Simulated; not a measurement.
# How long does B3LYP take for C2H7ClFGa?

C2H7ClFGa has 12 atoms, and is taken here as neutral and with spin multiplicity 1. A geometry optimisation at the B3LYP-D4/def2-SVP level (127 basis functions) finished in 43 s, on 4 threads of an Arm Neoverse N1. Every run below took under five minutes.

Neighbour distances at the start: Ga–Cl 2.24 Å, Ga–C 1.96 Å, F–H 0.91 Å, C–H 1.10 Å. No bond of normal length joins C2H6ClGa and HF, which come within 2.62 Å. Geometry optimisation, computed with an electronic-structure code. Settings: def2-SVP (127 functions). B3LYP-D4 took 43 s on 4 threads of an Arm Neoverse N1. Result: energy −2564.95603 hartree, dipole 1.67 D.

Neighbour distances at the start: Ga–Cl 2.19 Å, Ga–C 1.97 to 1.98 Å, F–H 0.93 Å, C–H 1.11 Å. No bond of normal length joins C2H6ClGa and HF, which come within 2.10 Å. Geometry optimisation, run with an electronic-structure code. Settings: def2-SVP (127 functions). PBE took 69 s on 4 threads of an AMD EPYC 7R43 (Zen 3). Result: energy −2564.17811 hartree, dipole 1.77 D.

The B3LYP-D4 run was launched with `dft run input.yaml --threads 4 --pin off --max-ram 5120MiB --backend cpu --events-out ev --progress --plain --runs-dir out`.

Each time is the wall time of a single run on a shared host, where other jobs can slow it. The program was a development build of December 2026, and later builds may differ in speed. Unless noted, its times include a search for a lower state from other starts. The results hold for the settings shown, and need not be converged.
